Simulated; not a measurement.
# Timings for C6H18Ga2O2: PBE, PBE0 and more

C6H18Ga2O2 has 28 atoms, and is taken here as neutral and with spin multiplicity 3, which need not be its ground state. A run at the PBE0-D4/def2-SVP level (266 basis functions) took 33 s, on 4 threads of an Intel Xeon Platinum 8259CL (Cascade Lake). Every run below took under a minute.

Neighbour distances include: Ga–Ga 2.99 Å, Ga–O 1.95 to 1.96 Å, C–O 1.43 Å, C–C 1.52 Å. Single points, run with an electronic-structure code. Settings: def2-SVP (266 functions); unrestricted; no search from other starts. Each one ran with 4 threads of an Intel Xeon Platinum 8259CL (Cascade Lake).

| Method | Energy (hartree) | Wall time | Notes |
| --- | --- | --- | --- |
| PBE-D4 | −4237.67585 | 11 s | started from an earlier run |
| r²SCAN-D4 | −4238.50432 | 26 s | started from an earlier run |
| PBE0-D4 | −4237.78423 | 33 s |  |

No ratio to PBE-D4 is drawn for r²SCAN-D4 or PBE0-D4, because of different settings or a start from an earlier run.

The PBE0-D4 run was launched with `dft run in.yaml --threads 4 --pin off --events-out ev --progress --plain --max-ram 6963MiB`.

Times are wall-clock times, each measured once on a shared host, where other jobs can slow it. The times of the program are those of a development build of December 2026. The results hold for the settings shown, and need not be converged.
